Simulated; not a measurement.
What r²SCAN and CCSD(T) cost for C3H3FN2O

C3H3FN2O (SMILES On1ccc(F)n1) has 10 atoms, and is taken here as neutral and with spin multiplicity 1. A run at the CCSD(T)/def2-SVP level (113 basis functions) needed 37 s, on 2 threads of an Intel Xeon at 2.5 GHz (Skylake/Cascade Lake). Every run below took under a minute.

Neighbour distances include: C–F 1.33 Å, N–O 1.37 Å, N–N 1.33 Å, C–N 1.34 to 1.35 Å. Single points, run with an electronic-structure code. Each run used 2 threads of an Intel Xeon at 2.5 GHz (Skylake/Cascade Lake).

Method   Basis                       Energy (hartree)  Correlation energy (hartree)  Wall time  Notes
MP2      def2-TZVPP (259 functions)  −399.95671        −1.36019                      21 s       7 frozen orbitals
CCSD(T)  def2-SVP (113 functions)    −399.27184        −1.14836                      37 s       7 frozen orbitals

No cost ratio is given, since the runs differ in settings.

Another geometry was used too. Neighbour distances include: C–F 1.33 Å, N–O 1.36 Å, N–N 1.31 Å, C–N 1.32 to 1.33 Å. Single point, computed with an electronic-structure code. Settings: def2-SVP (113 functions); no search from other starts. r²SCAN-D4 took 3.9 s on 2 threads of an Intel Xeon at 2.5 GHz (Skylake/Cascade Lake). Result: energy −400.10044 hartree, HOMO–LUMO gap 5.48 eV.

The CCSD(T)/def2-SVP run was launched with:
    dft run input.yaml --threads 2 --pin off --max-ram 5220MiB --events-out events.jsonl --progress --plain --runs-dir runs

Each time is the wall time of a single run on a shared host, where other jobs can slow it. The times of the program are those of a development build of December 2026. Unless noted, its times include a search for a lower state from other starts. The results hold for the settings shown, and need not be converged.
